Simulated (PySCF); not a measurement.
# The cost of calculations on NH2O

NH2O has 4 atoms, and is taken here with a charge of −1 and with spin multiplicity 1. A run at the CCSD(T)/jun-cc-pV(T+d)Z level (106 basis functions) took 26 s in PySCF, on 1 thread of an Arm Neoverse V2.

Neighbour distances: N–O 1.34 Å, O–H 0.97 Å, N–H 1.03 Å. Single points, run with PySCF 2.14.0 (with in-house routines).

| Method | Basis | Energy (hartree) | Correlation energy (hartree) | HOMO–LUMO gap (eV) | Wall time | Hardware | Notes |
| --- | --- | --- | --- | --- | --- | --- | --- |
| PBE-D3(BJ) | ma-def2-TZVP (82 functions) | −130.96725 | – | 0.06 | 3.0 s | 1 thread, Arm Neoverse N1 | density fitting |
| HF | jun-cc-pV(T+d)Z (106 functions) | −130.36061 | – | 6.65 | 0.21 s | 1 thread, Arm Neoverse V2 | density fitting |
| B3LYP-D3(BJ) | ma-def2-TZVP (82 functions) | −131.11027 | – | 1.35 | 1.4 s | 1 thread, Arm Neoverse N1 | density fitting |
| PBE0-D3(BJ) | def2-TZVPD (95 functions) | −130.95448 | – | 1.60 | 1.7 s | 1 thread, Arm Neoverse N1 | density fitting |
| MP2 | jun-cc-pV(T+d)Z (106 functions) | −130.84659 | −0.48594 | – | 1.4 s | 1 thread, Arm Neoverse V2 | 2 frozen orbitals |
| CCSD(T) | jun-cc-pV(T+d)Z (106 functions) | −130.87159 | −0.51094 | – | 26 s | 1 thread, Arm Neoverse V2 | 2 frozen orbitals |

No ratio to PBE-D3(BJ)/ma-def2-TZVP is drawn for the higher levels, because of different hardware or settings or a very short run. The highest filled level lies above zero in at least one run, where the extra charge is then held only by the finite basis. MP2/jun-cc-pV(T+d)Z gives 95 % of the correlation energy of CCSD(T)/jun-cc-pV(T+d)Z.

Another geometry was used too. Neighbour distances: N–O 1.51 Å, O–H 0.96 Å, N–H 1.03 Å. Single points, run with PySCF 2.14.0 (with in-house routines). Settings: ma-def2-TZVP (82 functions); density fitting. Each one ran with 1 thread of an AMD EPYC 7B13 (Zen 3).

| Method | Energy (hartree) | HOMO–LUMO gap (eV) | Wall time |
| --- | --- | --- | --- |
| PBE-D3(BJ) | −130.99434 | 1.29 | 1.5 s |
| r²SCAN-D3(BJ) | −131.05871 | 2.03 | 2.5 s |

No ratio is drawn from the two times, since the runs differ in settings. The highest filled level lies above zero in at least one run, where the extra charge is then held only by the finite basis.

Times are wall-clock times, each measured once on a host shared with other jobs, which makes it rough. The results hold for the settings shown, and need not be converged.
